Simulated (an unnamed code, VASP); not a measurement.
# What PBE and r²SCAN cost for CaZn

The system is a crystal of composition CaZn. A run at the r²SCAN level (4 atoms, 8×8×8 k mesh) needed 3.8 min in VASP, with 1 MPI rank on an Intel Xeon Platinum 8375C (Ice Lake).

Starting cell: 4 atoms, space group Fd-3m, edges of 5.357 Å, angles of 60°, 27.18 Å³ per atom. Relaxation of cell and atoms, computed with the unnamed code. Settings: plane waves to 420 eV with PAW; a 4×4×4 k mesh; no spin polarisation; PBE. Result: relaxed volume 22.39 Å³/atom, no gap.

Another cell: 4 atoms, space group Fd-3m, edges of 5.119 Å, angles of 60°, 23.71 Å³ per atom. Single point, computed with VASP 6.6.1. Settings: plane waves to 520 eV with PAW (Ca_sv, Zn); an 8×8×8 k mesh; no spin polarisation. r²SCAN took 3.8 min with 1 MPI rank on an Intel Xeon Platinum 8375C (Ice Lake). Result: no gap, pressure −2.7 GPa.

The time of r²SCAN includes a first step with PBE, which took 51 s.

Each step of the r²SCAN run was launched with `mpirun -np 1 vasp_std > vasp.out`.

Each time is the wall time of a single run on a host shared with other jobs, which makes it rough. The results hold for the settings shown, and need not be converged.
